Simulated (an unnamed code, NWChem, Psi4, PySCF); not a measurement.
# What PBE cost for C4H4N2

C4H4N2 (SMILES c1cnccn1) has 10 atoms, and is taken here as neutral and with spin multiplicity 1.

Neighbour distances: C–N 1.33 Å, C–C 1.39 Å, C–H 1.09 Å. Single points, computed with the unnamed code. Settings: cc-pVDZ (104 functions). Each one ran with 1 thread of an Intel Xeon 6975P-C (Granite Rapids).

| Method | Energy (hartree) | Correlation energy (hartree) | HOMO–LUMO gap (eV) | Wall time | Notes |
| --- | --- | --- | --- | --- | --- |
| PBE | −264.01128 | – | 3.27 | 4.8 s |  |
| SVWN5 | −262.03128 | – | 3.13 | 3.3 s |  |
| r²SCAN | −264.18654 | – | 3.68 | 7.8 s |  |
| HF | −262.70396 | – | 12.37 | 2.6 s |  |
| B3LYP | −264.33159 | – | 5.39 | 5.7 s |  |
| HSE06 | −264.01453 | – | 5.03 | 6.3 s |  |
| ωB97M-V | −264.23770 | – | 10.43 | 34 s |  |
| B2PLYP | −264.06215 | – | – | 8.4 s | 6 frozen orbitals |
| MP2 | −263.53661 | −0.83265 | – | 3.3 s | 6 frozen orbitals |
| RPA@PBE | −263.92955 | −1.26836 | – | 9.9 s | 6 frozen orbitals |
| CCSD(T) | −263.60124 | −0.89728 | – | 30 s | 6 frozen orbitals |

At the same numerical settings on the same kind of machine, ωB97M-V took about 7.1 times as long as PBE, B2PLYP about 1.7 times and RPA@PBE about 2.1 times. No ratio to PBE is drawn for r²SCAN, MP2 or CCSD(T), since the runs differ in settings. MP2 gives 93 % of the correlation energy of CCSD(T).

The geometry is the same as above. Single points, run with Psi4 1.11. Settings: cc-pVDZ (104 functions). Each one ran with 1 thread of an Intel Xeon Platinum 8488C (Sapphire Rapids).

| Method | Energy (hartree) | Correlation energy (hartree) | HOMO–LUMO gap (eV) | Notes |
| --- | --- | --- | --- | --- |
| PBE | −264.01128 | – | 3.27 | also forces |
| r²SCAN | −264.18655 | – | 3.68 |  |
| HF | −262.70396 | – | 12.37 | also forces |
| B3LYP | −264.33159 | – | 5.39 | also forces |
| B2PLYP | −264.06217 | – | – | 6 frozen orbitals; density fitting for correlation |
| MP2 | −263.53661 | −0.83265 | – | 6 frozen orbitals |
| MP3 | −263.55595 | −0.85199 | – | 6 frozen orbitals |
| CCSD | −263.56327 | −0.85931 | – | 6 frozen orbitals |

MP2 gives 97 % of the correlation energy of CCSD.

Another geometry was used too. Neighbour distances: C–N 1.33 Å, C–C 1.40 Å, C–H 1.10 Å. NMR calculations, run with PySCF 2.14.0 (with in-house routines). Settings: pcSseg-2 (272 functions); density fitting. Hardware for each run: 1 thread of an Arm Neoverse V1.

| Method | Mean C shielding (ppm) | Mean H shielding (ppm) | HOMO–LUMO gap (eV) |
| --- | --- | --- | --- |
| KT3 | 37.7 | 22.92 | 3.52 |
| PBE0 | 28.4 | 22.48 | 5.72 |

Neighbour distances: C–N 1.33 Å, C–C 1.39 Å, C–H 1.09 Å. Single points, computed with NWChem 7.3.0. Settings: cc-pVDZ (104 functions).

| Method | Energy (hartree) | Correlation energy (hartree) | HOMO–LUMO gap (eV) | Hardware | Notes |
| --- | --- | --- | --- | --- | --- |
| PBE | −264.01128 | – | 3.27 | 1 thread, Intel Xeon Platinum 8581C (Emerald Rapids) | also forces |
| M06-L | −264.30363 | – | 3.73 | 1 thread, AMD EPYC 9R14 (Zen 4) | also forces |
| HF | −262.70396 | – | 12.37 | 1 thread, AMD EPYC 9R45 (Zen 5) | also forces |
| PBE0 | −264.02804 | – | – | 1 thread, AMD EPYC 9R14 (Zen 4) | also forces |
| B2PLYP | −264.06215 | – | – | 1 thread, Intel Xeon 6975P-C (Granite Rapids) | 6 frozen orbitals |
| MP2 | −263.53661 | −0.83265 | – | 1 thread, AMD EPYC 9R45 (Zen 5) | 6 frozen orbitals; also forces |
| CCSD(T) | −263.60124 | −0.89728 | – | 1 thread, Intel Xeon Platinum 8175M (Skylake) | 6 frozen orbitals |

MP2 gives 93 % of the correlation energy of CCSD(T).

The CCSD(T)/cc-pVDZ (NWChem) run was launched with `nwchem input.nw > input.out`.

Times are wall-clock times, each measured once on a host shared with other jobs, which makes it rough. The unnamed code was a development build of December 2026, and later builds may differ in speed. Unless noted, its times include a search for a lower state from other starts. The results hold for the settings shown, and need not be converged.
